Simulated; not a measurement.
# CH3AlGeSi at 3 levels of theory: results, times and hardware

CH3AlGeSi (SMILES [CH]1=[Ge]2[SiH2][Al]12) has 7 atoms, and is taken here as neutral and with spin multiplicity 1. A run at the CCSD(T)/def2-SVP level (97 basis functions) took 22 s, on 1 thread of an Intel Xeon at 2.5 GHz (Skylake/Cascade Lake). Every run below took under a minute.

Neighbour distances include: Ge–Si 2.48 Å, Al–Ge 2.78 Å, Ge–C 1.86 Å, Al–Si 2.41 Å. Single points, run with an electronic-structure code. Each one ran with 1 thread of an Intel Xeon at 2.5 GHz (Skylake/Cascade Lake).
- PBE0 (def2-TZVPD, 204 functions; also forces): 25 s; energy −2648.26807 hartree, HOMO–LUMO gap 3.59 eV, dipole 1.21 D
- MP2 (def2-TZVPP, 205 functions; 20 frozen orbitals): 24 s; energy −2646.38719 hartree, correlation energy −0.60729 hartree
- CCSD(T) (def2-SVP, 97 functions; 20 frozen orbitals): 22 s; energy −2645.85688 hartree, correlation energy −0.57098 hartree

No ratio to PBE0/def2-TZVPD is drawn for MP2/def2-TZVPP or CCSD(T)/def2-SVP, since the runs differ in settings.

The CCSD(T)/def2-SVP run was launched with `dft run input.yaml --threads 1 --pin off --max-ram 2610MiB --events-out events.jsonl --progress --plain --runs-dir runs`.

Each time is the wall time of a single run on a host shared with other jobs, which makes it rough. The program was a development build of December 2026, and later builds may differ in speed. Unless noted, its times include a search for a lower state from other starts. Results belong to these settings; their convergence is not shown here.
